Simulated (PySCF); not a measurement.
# Timings for C3H2N3OTb: BLYP and r²SCAN

C3H2N3OTb has 10 atoms, and is taken here with a charge of +1 and with spin multiplicity 1. A run at the r²SCAN level (138 basis functions) took 49 s in PySCF, on 4 threads of an Intel Xeon at 2.5 GHz (Skylake/Cascade Lake), building on an earlier run. Every run below took under a minute.

Neighbour distances: Tb–O 2.25 Å, Tb–C 2.20 Å, C–N 1.17 Å, O–H 0.98 Å. Single points with forces, run with PySCF 2.14.0. Settings: Tb lcecp-2-SVP with ECP53, C def2-SVP, N def2-SVP, O def2-SVP, H def2-SVP (138 functions); density fitting; 7 f electrons in the core, outside the multiplicity; started from an earlier run. Hardware for each run: 4 threads of an Intel Xeon at 2.5 GHz (Skylake/Cascade Lake).
- BLYP: 37 s; energy −397.70365 hartree, HOMO–LUMO gap 3.09 eV
- r²SCAN: 49 s; energy −397.60717 hartree, HOMO–LUMO gap 3.55 eV

No cost ratio is given, because of a start from an earlier run.

The r²SCAN run was launched with `OMP_NUM_THREADS=4 python run.py`.

Times are wall-clock times, each measured once on a host shared with other jobs, which makes it rough. Results belong to these settings; their convergence is not shown here.
